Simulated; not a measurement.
# The cost of calculations on CH7SSi2

CH7SSi2 (SMILES C[SiH2]S[SiH2]) has 11 atoms, and is taken here as neutral and with spin multiplicity 2. A run at the CCSD(T)/def2-TZVPP level (255 basis functions) took 21 s, on one NVIDIA H100 GPU and 2 threads of an AMD EPYC 7R13 (Zen 3).

Neighbour distances: Si–S 2.13 to 2.15 Å, Si–C 1.86 Å, Si–H 1.49 Å, C–H 1.09 Å. Single points, computed with an electronic-structure code. Settings: unrestricted.

| Method | Basis | Energy (hartree) | Correlation energy (hartree) | Wall time | Hardware | Notes |
| --- | --- | --- | --- | --- | --- | --- |
| BLYP-D4 | def2-TZVPP (255 functions) | −1019.53084 | – | 6.0 s | 2 threads, AMD EPYC 7R13 (Zen 3) |  |
| revPBE-D4 | def2-TZVPP (255 functions) | −1019.37518 | – | 6.5 s | 2 threads, AMD EPYC 7R13 (Zen 3) |  |
| B97M-V | def2-TZVPP (255 functions) | −1019.30603 | – | 21 s | 2 threads, AMD EPYC 7R13 (Zen 3) |  |
| r²SCAN-D4 | def2-TZVPP (255 functions) | −1019.45187 | – | 13 s | 2 threads, AMD EPYC 7R13 (Zen 3) |  |
| BHLYP-D4 | def2-TZVPP (255 functions) | −1019.53840 | – | 14 s | 2 threads, AMD EPYC 7R13 (Zen 3) |  |
| HSE06-D4 | def2-TZVPP (255 functions) | −1019.10306 | – | 14 s | 2 threads, AMD EPYC 7R13 (Zen 3) |  |
| PBE0-D4 | def2-TZVPP (255 functions) | −1019.12718 | – | 13 s | 2 threads, AMD EPYC 7R13 (Zen 3) |  |
| B2PLYP | def2-TZVPP (255 functions) | −1019.13847 | – | 17 s | 2 threads, AMD EPYC 7R13 (Zen 3) | 16 frozen orbitals |
| MP2 | cc-pV(Q+d)Z (457 functions) | −1018.07427 | −0.62970 | 14 s | 1 × NVIDIA H100 + 2 threads, AMD EPYC 7R13 (Zen 3) | 16 frozen orbitals |
| RPA@PBE | def2-TZVPP (255 functions) | −1018.43370 | −1.07714 | 12 s | 2 threads, AMD EPYC 7R13 (Zen 3) | 16 frozen orbitals |
| CCSD(T) | def2-TZVPP (255 functions) | −1018.09084 | −0.67601 | 21 s | 1 × NVIDIA H100 + 2 threads, AMD EPYC 7R13 (Zen 3) | 16 frozen orbitals |

No ratio to BLYP-D4/def2-TZVPP is drawn for the higher levels, because of different hardware or settings or searches for a lower state.

The CCSD(T)/def2-TZVPP run was launched with `dft run in.yaml --threads 2 --pin off --events-out ev --progress --plain --max-ram 32768MiB --backend cuda --devices 0, --max-vram 18GiB`.

Each time is the wall time of a single run on a shared host, where other jobs can slow it. Other jobs may have used the GPU too. The program was a development build of December 2026, and later builds may differ in speed. Unless noted, its times include a search for a lower state from other starts. The results hold for the settings shown, and need not be converged.
